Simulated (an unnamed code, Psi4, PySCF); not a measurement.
# CF: results and run times by method

CF has 2 atoms, and is taken here with a charge of +1 and with spin multiplicity 1. A run at the CCSDT(Q)/cc-pVTZ level (60 basis functions) took 17 s in the unnamed code, on 1 thread of an Arm Neoverse V2.

Neighbour distances: C–F 1.21 Å. Single points, run with the unnamed code.

| Method | Basis | Energy (hartree) | Correlation energy (hartree) | HOMO–LUMO gap (eV) | Wall time | Hardware | Notes |
| --- | --- | --- | --- | --- | --- | --- | --- |
| LDA | cc-pVTZ (60 functions) | −136.48843 | – | – | 0.18 s | 1 thread, Arm Neoverse V2 |  |
| PBE | cc-pVTZ (60 functions) | −137.34636 | – | 6.00 | 0.27 s | 1 thread, Arm Neoverse V2 |  |
| r²SCAN | cc-pVTZ (60 functions) | −137.41985 | – | – | 0.69 s | 1 thread, Arm Neoverse V2 |  |
| HF | cc-pVTZ (60 functions) | −136.89193 | – | 18.80 | 0.09 s | 1 thread, Arm Neoverse V2 |  |
| B3LYP | cc-pVTZ (60 functions) | −137.48535 | – | – | 0.30 s | 1 thread, Arm Neoverse V2 |  |
| PBE0 | cc-pVTZ (60 functions) | −137.34142 | – | 9.22 | 0.27 s | 1 thread, Arm Neoverse V2 |  |
| ωB97M-V | cc-pVTZ (60 functions) | −137.46369 | – | 14.39 | 0.96 s | 1 thread, Arm Neoverse V2 |  |
| B2PLYP | cc-pVTZ (60 functions) | −137.40949 | – | – | 0.48 s | 1 thread, Arm Neoverse V2 | 2 frozen orbitals |
| MP2 | def2-TZVP (62 functions) | −137.28516 | −0.38644 | – | 0.18 s | 1 thread, Arm Neoverse V2 | no frozen orbitals |
| RPA@PBE | cc-pVTZ (60 functions) | −137.43160 | −0.56733 | – | 0.54 s | 1 thread, Arm Neoverse V2 | 2 frozen orbitals |
| SC-NEVPT2(6,6) | cc-pVDZ (28 functions) | −137.10837 | – | – | 0.21 s | 1 thread, Arm Neoverse V2 | frozen core |
| CCSD(T) | cc-pVTZ (60 functions) | −137.27269 | −0.38076 | – | 0.39 s | 1 thread, Arm Neoverse V2 | 2 frozen orbitals |
| CCSD(T) | def2-QZVPP (114 functions) | −137.31010 | −0.40523 | – | 6.0 s | 1 thread, Arm Neoverse N1 | 2 frozen orbitals |
| BCCD(T) | cc-pVTZ (60 functions) | −137.27313 | −0.38120 | – | 0.54 s | 1 thread, Arm Neoverse V2 | 2 frozen orbitals |
| CCSDT(Q) | cc-pVTZ (60 functions) | −137.27392 | −0.38198 | – | 17 s | 1 thread, Arm Neoverse V2 | 2 frozen orbitals |
| CCSDTQ | 6-31G (18 functions) | −136.97981 | −0.21721 | – | 3.8 s | 1 thread, Arm Neoverse V2 | 2 frozen orbitals |
| CCSDTQ | cc-pVDZ (28 functions) | −137.15432 | −0.30870 | – | 4.2 s | 1 × NVIDIA H100 + 2 threads, AMD EPYC 7R13 (Zen 3) | 2 frozen orbitals |
| full CI | 6-31G (18 functions) | −136.97969 | – | – | 20 s | 1 thread, Arm Neoverse V2 | 2 frozen orbitals |

On like hardware and at like settings, full CI/6-31G took about 5.3 times as long as CCSDTQ/6-31G. CCSDT(Q)/cc-pVTZ lies 1.23 millihartree below CCSD(T)/cc-pVTZ.

Neighbour distances at the start: C–F 1.15 Å. Geometry optimisations, run with the unnamed code.

| Method | Basis | Energy (hartree) | Correlation energy (hartree) | Wall time | Hardware | Notes |
| --- | --- | --- | --- | --- | --- | --- |
| PBE-D4 | def2-TZVPP (62 functions) | −137.35511 | – | 5.6 s | 1 thread, Intel Xeon at 2.5 GHz (Skylake/Cascade Lake) |  |
| r²SCAN-D4 | def2-TZVPP (62 functions) | −137.42941 | – | 8.1 s | 1 thread, Intel Xeon at 2.5 GHz (Skylake/Cascade Lake) |  |
| B3LYP-D4 | def2-TZVPP (62 functions) | −137.49575 | – | 4.1 s | 1 thread, Intel Xeon at 2.5 GHz (Skylake/Cascade Lake) |  |
| B2PLYP | def2-TZVPP (62 functions) | −137.41862 | – | 12 s | 1 thread, Intel Xeon at 2.5 GHz (Skylake/Cascade Lake) | 2 frozen orbitals |
| MP2 | def2-TZVPP (62 functions) | −137.25316 | −0.34643 | 6.6 s | 1 thread, Intel Xeon at 2.5 GHz (Skylake/Cascade Lake) | 2 frozen orbitals |
| CCSD(T) | cc-pV(T+d)Z | −137.27557 | −0.37619 | 8.6 s | 2 threads, virtual AMD Turin (Zen 5) | 2 frozen orbitals |

No ratio to PBE-D4/def2-TZVPP is drawn for the higher levels, because of different hardware or settings or possibly different numbers of steps.

Neighbour distances: C–F 1.15 Å. Single points, computed with Psi4 1.11. Settings: aug-cc-pVTZ (92 functions). Hardware for each run: 1 thread of an Intel Xeon at 2.5 GHz (Skylake/Cascade Lake).

| Method | Energy (hartree) | Correlation energy (hartree) | HOMO–LUMO gap (eV) | Notes |
| --- | --- | --- | --- | --- |
| SVWN5 | −136.49717 | – | 5.93 |  |
| r²SCAN | −137.42414 | – | 7.00 |  |
| HF | −136.90141 | – | 19.06 |  |
| ωB97M-V | −137.46829 | – | 14.64 |  |
| B2PLYP | −137.41534 | – | – | 2 frozen orbitals; density fitting for correlation |
| MP2 | −137.25589 | −0.35448 | – | 2 frozen orbitals |
| MP3 | −137.25704 | −0.35563 | – | 2 frozen orbitals |
| CCSD(T) | −137.28178 | −0.38037 | – | 2 frozen orbitals |

MP2 gives 93 % of the correlation energy of CCSD(T).

The geometry is the same as just above. Single points, computed with PySCF 2.14.0. Settings: aug-cc-pVTZ (92 functions). Each run used 1 thread of an Arm Neoverse V1.

| Method | Energy (hartree) | Correlation energy (hartree) | HOMO–LUMO gap (eV) | Notes |
| --- | --- | --- | --- | --- |
| PBE | −137.34871 | – | 6.20 |  |
| r²SCAN | −137.42415 | – | 7.00 |  |
| PBE0 | −137.34660 | – | 9.46 |  |
| B2PLYP | −137.41534 | – | – | 2 frozen orbitals |
| CCSD(T) | −137.28178 | −0.38037 | – | 2 frozen orbitals |

The CCSDT(Q)/cc-pVTZ run was launched with `dft run in.yaml --threads 1 --pin off --events-out ev --progress --plain --max-ram 2393MiB`.

Each time is the wall time of a single run on a host shared with other jobs, which makes it rough. Other jobs may have used the GPU too. The unnamed code was a development build of December 2026, and later builds may differ in speed. Unless noted, its times include a search for a lower state from other starts. The results hold for the settings shown, and need not be converged.
